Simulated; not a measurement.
# The cost of calculations on Ca7Si2

Ca7Si2 has 9 atoms, and is taken here with a charge of −1 and with spin multiplicity 2. A run at the PBE0-D4/def2-TZVPD level (338 basis functions) needed 77 s, on 4 threads of an Intel Xeon 6975P-C (Granite Rapids).

Neighbour distances: Ca–Ca 3.53 to 3.88 Å, Ca–Si 2.84 to 3.18 Å, Si–Si 2.39 Å. Single points, run with an electronic-structure code. Settings: def2-TZVPD (338 functions); unrestricted; no search from other starts. Hardware for each run: 4 threads of an Intel Xeon 6975P-C (Granite Rapids).

| Method | Energy (hartree) | Wall time | Notes |
| --- | --- | --- | --- |
| PBE-D4 | −5320.40778 | 19 s | started from an earlier run |
| revPBE-D4 | −5321.40534 | 26 s | started from an earlier run |
| PBE0-D4 | −5320.75389 | 77 s |  |

No ratio to PBE-D4 is drawn for PBE0-D4, since the runs differ in settings. ⟨S²⟩ of the unrestricted determinant reaches 1.08, against 0.75 for a pure spin state.

The PBE0-D4 run was launched with `dft run in.yaml --threads 4 --pin off --events-out ev --progress --plain --max-ram 8704MiB`.

Each time is the wall time of a single run on a shared host, where other jobs can slow it. The times of the program are those of a development build of December 2026. The results hold for the settings shown, and need not be converged.
